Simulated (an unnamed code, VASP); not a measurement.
# CCl2F2 at 2 levels of theory: results, times and hardware

The system is a crystal of composition CCl2F2. A relaxation of cell and atoms at the r²SCAN+rVV10 level (5 atoms, 8×8×8 k mesh) finished in 41 s in the unnamed code, on 2 threads of an Arm Neoverse V2.

Starting cell: 5 atoms, space group R-3m, edges of 9.317 Å, angles of 19.5°, 15.82 Å³ per atom. Relaxation of cell and atoms, run with the unnamed code. Settings: plane waves to 500 eV with PAW; an 8×8×8 k mesh; no spin polarisation. r²SCAN+rVV10 took 41 s on 2 threads of an Arm Neoverse V2. Result: relaxed volume 15.34 Å³/atom, no gap.

The cell is the same as at the start above. Single point with forces and stress, computed with VASP 6.6.1. Settings: plane waves to 600 eV with PAW (C, Cl, F); a 6×6×6 k mesh; no spin polarisation; PBEsol, with 1 MPI rank on an Intel Xeon. Result: no gap, pressure −0.4 GPa, largest force 0.186 eV/Å.

The r²SCAN+rVV10 run was launched with `dft run input.yaml --threads 2 --pin off --max-ram 2211MiB --backend cpu --events-out ev --progress --plain --runs-dir out`.

Each time is the wall time of a single run on a shared host, where other jobs can slow it. The unnamed code was a development build of December 2026, and later builds may differ in speed. Results belong to these settings; their convergence is not shown here.
